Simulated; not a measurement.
# Timings for C5H8FNO: r²SCAN, CCSD(T) and more

C5H8FNO (SMILES CC(F)C(O)=CC=N) has 16 atoms, and is taken here as neutral and with spin multiplicity 1. A run at the CCSD(T)/def2-SVP level (152 basis functions) needed 2.1 min, on 2 threads of an Arm Neoverse V1. Every run below took under five minutes.

Neighbour distances include: C–F 1.39 Å, C–O 1.34 Å, C–N 1.28 Å, C–C 1.35 to 1.51 Å. Single points, run with an electronic-structure code. Each one ran with 2 threads of an Arm Neoverse V1.
- MP2 (def2-TZVPP, 360 functions; 8 frozen orbitals): 29 s; energy −424.38892 hartree, correlation energy −1.50502 hartree
- CCSD(T) (def2-SVP, 152 functions; 8 frozen orbitals): 2.1 min; energy −423.69138 hartree, correlation energy −1.30470 hartree

No ratio is drawn from the two times, since the runs differ in settings.

Another geometry was used too. Neighbour distances include: C–F 1.39 Å, C–O 1.35 Å, C–N 1.26 Å, C–C 1.34 to 1.52 Å. Single point, run with an electronic-structure code. Settings: def2-SVP (152 functions); no search from other starts. r²SCAN-D4 took 4.8 s on 2 threads of an Arm Neoverse V1. Result: energy −424.58402 hartree, HOMO–LUMO gap 4.09 eV.

The CCSD(T)/def2-SVP run was launched with `dft run input.yaml --threads 2 --pin off --max-ram 5220MiB --events-out events.jsonl --progress --plain --runs-dir runs`.

Each time is the wall time of a single run on a shared host, where other jobs can slow it. The program was a development build of December 2026, and later builds may differ in speed. Unless noted, its times include a search for a lower state from other starts. The results hold for the settings shown, and need not be converged.
